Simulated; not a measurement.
# The cost of calculations on TlBSb2

The system is a crystal of composition TlBSb2. A relaxation of cell and atoms at the r²SCAN level (4 atoms, 6×6×6 k mesh) needed 7.6 min, on 1 thread of an Arm Neoverse V1. Every run below took under ten minutes.

Starting cell: 4 atoms, space group R3m, edges of 7.461 Å, angles of 33.6°, 28.26 Å³ per atom. Relaxation of cell and atoms, computed with an electronic-structure code. Settings: plane waves to 500 eV with PAW; a 6×6×6 k mesh; no spin polarisation. r²SCAN took 7.6 min on 1 thread of an Arm Neoverse V1. Result: relaxed volume 25.82 Å³/atom, no gap.

Starting cell: 4 atoms, space group R3m, edges of 9.456 Å, angles of 22.1°, 26.35 Å³ per atom. Relaxation of cell and atoms, computed with an electronic-structure code. Settings: plane waves to 420 eV with PAW; a 12×12×12 k mesh; no spin polarisation. PBE took 4.1 min on 1 thread of an Arm Neoverse V2. Result: relaxed volume 26.33 Å³/atom, no gap.

The r²SCAN run was launched with `dft run input.yaml --threads 1 --pin off --max-ram 2560MiB --backend cpu --events-out ev --progress --plain --runs-dir out`.

Times are wall-clock times, each measured once on a host shared with other jobs, which makes it rough. The program was a development build of December 2026, and later builds may differ in speed. Results belong to these settings; their convergence is not shown here.
